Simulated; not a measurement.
# The cost of calculations on CH3GaN

CH3GaN has 6 atoms, and is taken here with a charge of +1 and with spin multiplicity 1. A run at the CCSD(T)/def2-TZVPP level (152 basis functions) took 23 s, on 2 threads of an Arm Neoverse V2. Every run below took under a minute.

Neighbour distances include: Ga–C 2.00 Å, C–N 1.25 Å, Ga–H 1.55 Å, N–H 1.02 Å. Single points, computed with an electronic-structure code. Settings: def2-TZVPP (152 functions). Each run used 2 threads of an Arm Neoverse V2.

| Method | Energy (hartree) | Correlation energy (hartree) | HOMO–LUMO gap (eV) | Wall time | Notes |
| --- | --- | --- | --- | --- | --- |
| PBE-D4 | −2018.81314 | – | – | 1.4 s |  |
| r²SCAN-D4 | −2019.14548 | – | – | 2.9 s |  |
| B3LYP-D4 | −2019.27314 | – | – | 1.8 s |  |
| PBE0-D4 | −2018.84884 | – | 4.62 | 1.7 s |  |
| ωB97M-V | −2019.06885 | – | – | 6.5 s |  |
| CCSD(T) | −2017.63011 | −0.59638 | – | 23 s | 11 frozen orbitals |

On like hardware and at like settings, r²SCAN-D4 took about 2.1 times as long as PBE-D4, ωB97M-V about 4.8 times and CCSD(T) about 17 times.

The CCSD(T) run was launched with `dft run in.yaml --threads 2 --pin off --events-out ev --progress --plain --max-ram 4352MiB`.

Times are wall-clock times, each measured once on a shared host, where other jobs can slow it. The times of the program are those of a development build of December 2026. Unless noted, its times include a search for a lower state from other starts. The results hold for the settings shown, and need not be converged.
